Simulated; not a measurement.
# Y2FeB2N at 2 levels of theory: results, times and hardware

The system is a crystal of composition Y2FeB2N. A run at the r²SCAN level (6 atoms, 12×12×12 k mesh) took 5.2 min, on 1 thread of an Intel Xeon Platinum 8488C (Sapphire Rapids). Every run below took under ten minutes.

Starting cell: 6 atoms, space group R-3m, edges of 5.652 Å, angles of 45.4°, 13.89 Å³ per atom. Relaxation of cell and atoms, computed with an electronic-structure code. Further output: populations. Settings: plane waves to 420 eV with PAW; a 12×12×12 k mesh; spin-polarised. PBE took 9.3 min on 1 thread of an Intel Xeon Platinum 8488C (Sapphire Rapids). Result: relaxed volume 13.98 Å³/atom, no gap, net moment 0.84 μB.

Another cell: 6 atoms, space group R-3m, edges of 5.664 Å, angles of 45.4°, 13.98 Å³ per atom. Single point with forces, stress and populations, run with an electronic-structure code. Settings: plane waves to 500 eV with PAW; a 12×12×12 k mesh; spin-polarised. r²SCAN took 5.2 min on 1 thread of an Intel Xeon Platinum 8488C (Sapphire Rapids). Result: no gap, pressure 2.7 GPa, largest force 0.413 eV/Å, net moment 1.62 μB.

The r²SCAN run was launched with `dft run input.yaml --threads 1 --pin off --max-ram 2560MiB --backend cpu --events-out ev --progress --plain --runs-dir out`.

Each time is the wall time of a single run on a host shared with other jobs, which makes it rough. The program was a development build of December 2026, and later builds may differ in speed. With spin, its times can include a search for a lower state. Some runs may not have reached the lowest state. The results hold for the settings shown, and need not be converged.
